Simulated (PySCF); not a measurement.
# Timings for C7H11Cl: OLYP, PBE0 and more

C7H11Cl (SMILES CC1C2CC(Cl)C1C2) has 19 atoms, and is taken here as neutral and with spin multiplicity 1. An NMR calculation at the PBE0/pcSseg-1 level (198 basis functions) took 28 s in PySCF, on 1 thread of an Arm Neoverse V2.

Neighbour distances: C–Cl 1.78 Å, C–C 1.52 to 1.55 Å, C–H 1.08 to 1.09 Å. NMR calculations with field gradients, computed with PySCF 2.14.0 (with in-house routines). Settings: density fitting. Hardware for each run: 1 thread of an Arm Neoverse V2.

| Method | Basis | Mean C shielding (ppm) | Mean H shielding (ppm) | HOMO–LUMO gap (eV) | Wall time | Notes |
| --- | --- | --- | --- | --- | --- | --- |
| OLYP | IGLO-II (255 functions) | 141.2 | 29.94 | 6.73 | 31 s | continuum solvent, water |
| B97-2 | pcSseg-1 (198 functions) | 143.0 | 29.84 | 8.77 | 34 s | also fields on a grid |
| PBE0 | pcSseg-1 (198 functions) | 143.5 | 29.74 | 9.06 | 28 s |  |

No ratio to OLYP/IGLO-II is drawn for B97-2/pcSseg-1 or PBE0/pcSseg-1, since the runs differ in settings.

Times are wall-clock times, each measured once on a host shared with other jobs, which makes it rough. Results belong to these settings; their convergence is not shown here.
